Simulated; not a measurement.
# The cost of calculations on CH4AlGe

CH4AlGe has 7 atoms, and is taken here as neutral and with spin multiplicity 2. A run at the r²SCAN-D4/def2-SVP level (84 basis functions) finished in 15 s, on 1 thread of an AMD EPYC (Zen 3).

Neighbour distances include: Al–Ge 2.75 Å, Ge–C 1.85 Å, Al–C 2.00 Å, Al–H 1.55 to 1.81 Å. Single points, run with an electronic-structure code. Settings: unrestricted. Hardware for each run: 1 thread of an AMD EPYC (Zen 3).
- r²SCAN-D4 (def2-SVP, 84 functions; no search from other starts): 15 s; energy −2359.40887 hartree
- HF (STO-3G, 36 functions): 4.8 s; energy −2330.35737 hartree

No ratio is drawn from the two times, since the runs differ in settings.

The r²SCAN-D4/def2-SVP run was launched with `dft run input.yaml --threads 1 --pin off --max-ram 2610MiB --events-out events.jsonl --progress --plain --runs-dir runs`.

Each time is the wall time of a single run on a shared host, where other jobs can slow it. The times of the program are those of a development build of December 2026. Unless noted, its times include a search for a lower state from other starts. The results hold for the settings shown, and need not be converged.
